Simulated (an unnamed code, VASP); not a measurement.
# What HSE06 cost for Na2AgSb

The system is a crystal of composition Na2AgSb. A run at the HSE06 level (8 atoms, 2×2×2 k mesh) needed 13 min in VASP, with 1 MPI rank on an AMD EPYC 9R14 (Zen 4).

Starting cell: 8 atoms, space group Cmcm, edges of 6.061, 6.061 and 5.763 Å, angles of 90°, 90° and 81°, 26.14 Å³ per atom. Relaxation of cell and atoms, computed with the unnamed code. Settings: plane waves to 420 eV with PAW; a 6×6×6 k mesh; no spin polarisation; PBE. Result: relaxed volume 26.82 Å³/atom, gap 0.65 eV.

Another cell: 8 atoms, space group Cmcm, edges of 6.006, 6.006 and 5.862 Å, angles of 90°, 90° and 78.4°, 25.89 Å³ per atom. Single point with forces and stress, computed with VASP 6.6.1. Settings: plane waves to 400 eV with PAW (Ag, Na_pv, Sb); a 2×2×2 k mesh; no spin polarisation. HSE06 took 13 min with 1 MPI rank on an AMD EPYC 9R14 (Zen 4). Result: gap 0.94 eV, pressure 1.3 GPa, largest force 0.297 eV/Å.

The time of HSE06 includes a first step with PBE, which took 19 s.

Each step of the HSE06 run was launched with `mpirun -np 1 vasp_std > vasp.out`.

Each time is the wall time of a single run on a shared host, where other jobs can slow it. The unnamed code was a development build of December 2026. Gaps are read on the k mesh, which can miss the band edges. Results belong to these settings; their convergence is not shown here.
